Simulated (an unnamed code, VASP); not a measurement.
# What HSE06 cost for In8Ga4As4P8

The system is an interface cell of composition In8Ga4As4P8. A run at the HSE06 level (24 atoms, 4×3×1 k mesh) needed 17 s in the unnamed code, on one NVIDIA GB200 GPU and 8 threads of an Arm Neoverse V2.

Cell: 24 atoms, edges of 4.156, 5.878 and 24.465 Å, angles of 90°. Single points with forces, populations and analysis of states, computed with the unnamed code. Settings: a 4×3×1 k mesh; no spin polarisation. Each run used one NVIDIA GB200 GPU and 8 threads of an Arm Neoverse V2.

| Method | Basis | Gap (eV) | Largest force (eV/Å) | Wall time |
| --- | --- | --- | --- | --- |
| r²SCAN | PAW, 500 eV | 0.81 | 0.052 | 2.5 s |
| HSE06 | PAW, 420 eV | 1.16 | 0.027 | 17 s |

No ratio is drawn from the two times, since the runs differ in settings.

Another structure of this composition: 24 atoms, edges of 4.156, 5.878 and 24.399 Å, angles of 90°. Single point with forces, stress and fields on a grid, run with VASP 6.6.1. Settings: plane waves to 400 eV with PAW (As, Ga_d, In_d, P); a 6×4×1 k mesh; no spin polarisation; PBEsol with 1 MPI rank on an Intel Xeon (Emerald Rapids). Result: gap 0.28 eV, largest force 1.917 eV/Å.

The forces show that the atoms are well away from equilibrium.

The HSE06 run was launched with `dft run in.yaml --threads 8 --pin off --max-ram 118750MiB --runs-dir r --events-out ev --progress --plain --backend cuda --devices 0, --max-vram 170GiB`.

Each time is the wall time of a single run on a shared host, where other jobs can slow it. Other jobs may have used the GPU too. The unnamed code was a development build of December 2026, and later builds may differ in speed. Gaps lie between the cell's highest filled and lowest empty level on the k mesh. The results hold for the settings shown, and need not be converged.
